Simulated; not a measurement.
# CH2FLiS2: results and run times by method

CH2FLiS2 has 7 atoms, and is taken here as neutral and with spin multiplicity 1. A run at the CCSD(T)/def2-TZVP level (162 basis functions) took 41 s, on 2 threads of an Arm Neoverse V1. Every run below took under a minute.

Neighbour distances: C–S 1.69 Å, Li–S 2.35 Å, Li–F 1.70 Å, C–H 1.09 Å. No bond of normal length joins CHFLiS2 and H, which come within 1.12 Å. Single points, computed with an electronic-structure code. Each run used 2 threads of an Arm Neoverse V1.

| Method | Basis | Energy (hartree) | Correlation energy (hartree) | HOMO–LUMO gap (eV) | Dipole (D) | Wall time | Notes |
| --- | --- | --- | --- | --- | --- | --- | --- |
| PBE0 | def2-TZVPD (204 functions) | −942.78791 | – | 4.83 | 3.06 | 7.2 s | also forces |
| CCSD(T) | def2-TZVP (162 functions) | −942.01074 | −0.88603 | – | – | 41 s | 12 frozen orbitals |

No cost ratio is given, since the runs differ in settings.

The CCSD(T)/def2-TZVP run was launched with `dft run input.yaml --threads 2 --pin off --max-ram 4350MiB --events-out events.jsonl --progress --plain --runs-dir runs`.

Times are wall-clock times, each measured once on a shared host, where other jobs can slow it. The program was a development build of December 2026, and later builds may differ in speed. Unless noted, its times include a search for a lower state from other starts. The results hold for the settings shown, and need not be converged.
